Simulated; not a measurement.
# NbF5: results and run times by method

NbF5 has 6 atoms, and is taken here with a charge of +1 and with spin multiplicity 2. A run at the CCSD(T)/def2-SVP level (101 basis functions) finished in 8.0 s, on one NVIDIA H100 GPU and 2 threads of an AMD EPYC 7R13 (Zen 3), building on an earlier run.

Neighbour distances: Nb–F 1.84 to 1.87 Å. Single points, computed with an electronic-structure code. Settings: unrestricted; no search from other starts; core potential; started from an earlier run.
- PBE-D4 (def2-TZVP, 195 functions): 7.0 s on 2 threads of an AMD EPYC 7R13 (Zen 3); energy −555.82342 hartree
- r²SCAN-D4 (def2-TZVP, 195 functions): 26 s on 2 threads of an AMD EPYC 7R13 (Zen 3); energy −556.07822 hartree
- PBE0-D4 (def2-TZVP, 195 functions): 18 s on 2 threads of an AMD EPYC 7R13 (Zen 3); energy −555.71801 hartree
- CCSD(T) (def2-SVP, 101 functions; 5 frozen orbitals): 8.0 s on one NVIDIA H100 GPU and 2 threads of an AMD EPYC 7R13 (Zen 3); energy −554.15849 hartree, correlation energy −1.26318 hartree

No ratio to PBE-D4/def2-TZVP is drawn for r²SCAN-D4/def2-TZVP, PBE0-D4/def2-TZVP or CCSD(T)/def2-SVP, because of different hardware or settings or a start from an earlier run.

The CCSD(T)/def2-SVP run was launched with `dft run in.yaml --threads 2 --pin off --events-out ev --progress --plain --max-ram 32768MiB --backend cuda --devices 0, --max-vram 18GiB`.

Each time is the wall time of a single run on a host shared with other jobs, which makes it rough. Other jobs may have used the GPU too. The program was a development build of December 2026, and later builds may differ in speed. The results hold for the settings shown, and need not be converged.
